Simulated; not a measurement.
# What PBE and r²SCAN cost for TiBiTe4

The system is a crystal of composition TiBiTe4. A run at the r²SCAN level (6 atoms, 12×12×2 k mesh) took 41 s, on 1 thread of an Intel Xeon 6975P-C (Granite Rapids).

Starting cell: 6 atoms, space group P-6m2, edges of 3.876, 3.876 and 14.783 Å, angles of 90°, 90° and 120°, 32.05 Å³ per atom. Relaxation of cell and atoms, run with an electronic-structure code. Settings: plane waves to 420 eV with PAW; a 12×12×2 k mesh; no spin polarisation. PBE took 1.7 min on 1 thread of an Intel Xeon 6975P-C (Granite Rapids). Result: relaxed volume 32.81 Å³/atom, no gap.

Another cell: 6 atoms, space group P-6m2, edges of 3.862, 3.862 and 15.239 Å, angles of 90°, 90° and 120°, 32.81 Å³ per atom. Single point with forces and stress, computed with an electronic-structure code. Settings: plane waves to 500 eV with PAW; a 12×12×2 k mesh; no spin polarisation. r²SCAN took 41 s on 1 thread of an Intel Xeon 6975P-C (Granite Rapids). Result: no gap, pressure −0.4 GPa, largest force 0.215 eV/Å.

The r²SCAN run was launched with `dft run input.yaml --threads 1 --pin off --max-ram 2560MiB --backend cpu --events-out ev --progress --plain --runs-dir out`.

Times are wall-clock times, each measured once on a host shared with other jobs, which makes it rough. The times of the program are those of a development build of December 2026. Results belong to these settings; their convergence is not shown here.
